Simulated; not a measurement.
# What LDA and CCSD(T) cost for C4H10Si

C4H10Si (SMILES C[Si]C(C)C) has 15 atoms, and is taken here as neutral and with spin multiplicity 1. A run at the CCSD(T)/def2-TZVPP level (306 basis functions) took 18 min, on 4 threads of an Arm Neoverse V1.

Neighbour distances: Si–C 1.90 to 1.91 Å, C–C 1.52 to 1.54 Å, C–H 1.09 to 1.10 Å. Single points, run with an electronic-structure code. Each run used 4 threads of an Arm Neoverse V1.

| Method | Basis | Energy (hartree) | Correlation energy (hartree) | HOMO–LUMO gap (eV) | Dipole (D) | Wall time | Notes |
| --- | --- | --- | --- | --- | --- | --- | --- |
| LDA | def2-TZVPP (306 functions) | −445.27379 | – | 1.85 | – | 1.9 s |  |
| BLYP-D4 | def2-TZVPP (306 functions) | −447.87781 | – | 1.98 | – | 3.0 s |  |
| B97M-V | def2-TZVPP (306 functions) | −447.88514 | – | 2.37 | – | 12 s |  |
| r²SCAN-D4 | def2-TZVPP (306 functions) | −447.82268 | – | 2.26 | 1.53 | 6.5 s | also forces |
| HSE06-D4 | def2-TZVPP (306 functions) | −447.62294 | – | 3.05 | – | 4.1 s |  |
| PBE0-D4 | def2-TZVPP (306 functions) | −447.64062 | – | 3.82 | – | 4.0 s |  |
| ωB97X-V | def2-TZVPP (306 functions) | −447.86109 | – | 8.15 | – | 11 s |  |
| PBE-QIDH | def2-TZVPP (306 functions) | −447.52244 | – | – | – | 9.0 s | 9 frozen orbitals |
| MP2 | def2-QZVPP (598 functions) | −447.12219 | −0.86839 | – | – | 44 s | 9 frozen orbitals |
| RPA@PBE | def2-TZVPP (306 functions) | −447.59888 | −1.41253 | – | – | 8.0 s | 9 frozen orbitals |
| CCSD(T) | def2-TZVPP (306 functions) | −447.15296 | −0.91527 | – | – | 18 min | 9 frozen orbitals |

At the same numerical settings on the same kind of machine, PBE-QIDH/def2-TZVPP took about 4.9 times as long as LDA/def2-TZVPP, RPA@PBE/def2-TZVPP about 4.3 times and CCSD(T)/def2-TZVPP about 570 times. No ratio to LDA/def2-TZVPP is drawn for r²SCAN-D4/def2-TZVPP or MP2/def2-QZVPP, since the runs differ in settings.

The CCSD(T)/def2-TZVPP run was launched with `dft run in.yaml --threads 4 --pin off --events-out ev --progress --plain --max-ram 10444MiB`.

Times are wall-clock times, each measured once on a shared host, where other jobs can slow it. The program was a development build of December 2026, and later builds may differ in speed. Unless noted, its times include a search for a lower state from other starts. Results belong to these settings; their convergence is not shown here.
